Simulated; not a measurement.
# C3H14N4O4V at 6 levels of theory: results, times and hardware

C3H14N4O4V has 26 atoms, and is taken here as neutral and with spin multiplicity 4, which need not be its ground state. A run at the PBE0-D4/def2-TZVP level (470 basis functions) needed 7.5 s, on one NVIDIA H100 GPU and 2 threads of an AMD EPYC 7R13 (Zen 3). Every run below took under a minute.

Neighbour distances include: V–O 1.89 Å, V–N 2.18 to 2.22 Å, V–C 2.77 to 2.78 Å, C–O 1.22 to 1.35 Å. Single points, computed with an electronic-structure code. Settings: def2-TZVP (470 functions); unrestricted; no search from other starts; density fitting. Each run used one NVIDIA H100 GPU and 2 threads of an AMD EPYC 7R13 (Zen 3).
- PBE-D4 (started from an earlier run): 8.5 s; energy −1586.19125 hartree
- B97M-V (started from an earlier run): 12 s; energy −1586.76850 hartree
- r²SCAN-D4 (started from an earlier run): 9.0 s; energy −1586.77824 hartree
- PBE0-D4: 7.5 s; energy −1586.21826 hartree
- r²SCAN0-D4 (started from an earlier run): 7.5 s; energy −1586.65464 hartree
- ωB97X-V (started from an earlier run): 8.5 s; energy −1586.78474 hartree

No ratio to PBE-D4 is drawn for the higher levels, because of different settings or a start from an earlier run.

The PBE0-D4 run was launched with `dft run in.yaml --threads 2 --pin off --events-out ev --progress --plain --max-ram 32768MiB --backend cuda --devices 0, --max-vram 18GiB`.

Times are wall-clock times, each measured once on a host shared with other jobs, which makes it rough. Other jobs may have used the GPU too. The program was a development build of December 2026, and later builds may differ in speed. The results hold for the settings shown, and need not be converged.
